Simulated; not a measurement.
# C3H10BeSi at 2 levels of theory: results, times and hardware

C3H10BeSi (SMILES [BeH][CH2]C(C)[SiH3]) has 15 atoms, and is taken here as neutral and with spin multiplicity 1. A run at the r²SCAN-D4/def2-SVP level (119 basis functions) finished in 1.9 s, on 2 threads of an Intel Xeon at 2.7 GHz.

Neighbour distances include: Si–C 1.90 Å, C–C 1.53 to 1.54 Å, Be–C 1.72 Å, Si–H 1.46 to 1.47 Å. Single points, computed with an electronic-structure code. Hardware for each run: 2 threads of an Intel Xeon at 2.7 GHz.
- r²SCAN-D4 (def2-SVP, 119 functions; no search from other starts): 1.9 s; energy −424.21952 hartree
- HF (STO-3G, 39 functions): 0.33 s; energy −418.06130 hartree

No ratio is drawn from the two times, since the runs differ in settings.

The r²SCAN-D4/def2-SVP run was launched with `dft run input.yaml --threads 2 --pin off --max-ram 4350MiB --events-out events.jsonl --progress --plain --runs-dir runs`.

Times are wall-clock times, each measured once on a shared host, where other jobs can slow it. The times of the program are those of a development build of December 2026. Unless noted, its times include a search for a lower state from other starts. The results hold for the settings shown, and need not be converged.
